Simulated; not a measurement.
# How long does CCSD(T) take for GeNO2?

GeNO2 (SMILES [O]=[Ge]=[N][O-]) has 4 atoms, and is taken here with a charge of −1 and with spin multiplicity 3, which need not be its ground state. A run at the CCSD(T)/def2-SVPD level (104 basis functions) took 65 s, on 1 thread of an Intel Xeon 6975P-C (Granite Rapids). Every run below took under five minutes.

Neighbour distances: Ge–O 1.69 Å, Ge–N 2.13 Å, N–O 1.23 Å. Single points, run with an electronic-structure code. Settings: unrestricted. Each one ran with 1 thread of an Intel Xeon 6975P-C (Granite Rapids).

| Method | Basis | Energy (hartree) | Correlation energy (hartree) | Wall time | Notes |
| --- | --- | --- | --- | --- | --- |
| PBE0 | def2-TZVPD (171 functions) | −2281.79985 | – | 8.4 s | also forces |
| MP2 | def2-TZVPPD (171 functions) | −2280.48946 | −0.89420 | 29 s | 12 frozen orbitals |
| CCSD(T) | def2-SVPD (104 functions) | −2279.88439 | −0.79614 | 65 s | 12 frozen orbitals |

No ratio to PBE0/def2-TZVPD is drawn for MP2/def2-TZVPPD or CCSD(T)/def2-SVPD, since the runs differ in settings.

The CCSD(T)/def2-SVPD run was launched with `dft run input.yaml --threads 1 --pin off --max-ram 2610MiB --events-out events.jsonl --progress --plain --runs-dir runs`.

Times are wall-clock times, each measured once on a host shared with other jobs, which makes it rough. The program was a development build of December 2026, and later builds may differ in speed. Unless noted, its times include a search for a lower state from other starts. The results hold for the settings shown, and need not be converged.
